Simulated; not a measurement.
# How long does CCSD(T) take for C5H9ClOS?

C5H9ClOS (SMILES CC(=S)OCC(C)Cl) has 17 atoms, and is taken here as neutral and with spin multiplicity 1. A run at the CCSD(T)/def2-SVP level (165 basis functions) needed 57 s, on 4 threads of an Arm Neoverse V2.

Neighbour distances include: C–Cl 1.80 Å, C–S 1.64 Å, C–O 1.33 to 1.41 Å, C–C 1.49 to 1.51 Å. Single points, run with an electronic-structure code. Each run used 4 threads of an Arm Neoverse V2.

| Method | Basis | Energy (hartree) | Correlation energy (hartree) | Wall time | Notes |
| --- | --- | --- | --- | --- | --- |
| MP2 | def2-TZVPP (396 functions) | −1128.03942 | −1.44382 | 13 s | 16 frozen orbitals |
| CCSD(T) | def2-SVP (165 functions) | −1127.25601 | −1.26201 | 57 s | 16 frozen orbitals |

No cost ratio is given, since the runs differ in settings.

Another geometry was used too. Neighbour distances include: C–Cl 1.79 Å, C–S 1.63 Å, C–O 1.33 to 1.42 Å, C–C 1.49 to 1.53 Å. Single point, computed with an electronic-structure code. Settings: def2-SVP (165 functions); no search from other starts. r²SCAN-D4 took 2.4 s on 4 threads of an Arm Neoverse V2. Result: energy −1128.87514 hartree.

The CCSD(T)/def2-SVP run was launched with `dft run input.yaml --threads 4 --pin off --max-ram 7830MiB --events-out events.jsonl --progress --plain --runs-dir runs`.

Times are wall-clock times, each measured once on a shared host, where other jobs can slow it. The times of the program are those of a development build of December 2026. Unless noted, its times include a search for a lower state from other starts. The results hold for the settings shown, and need not be converged.
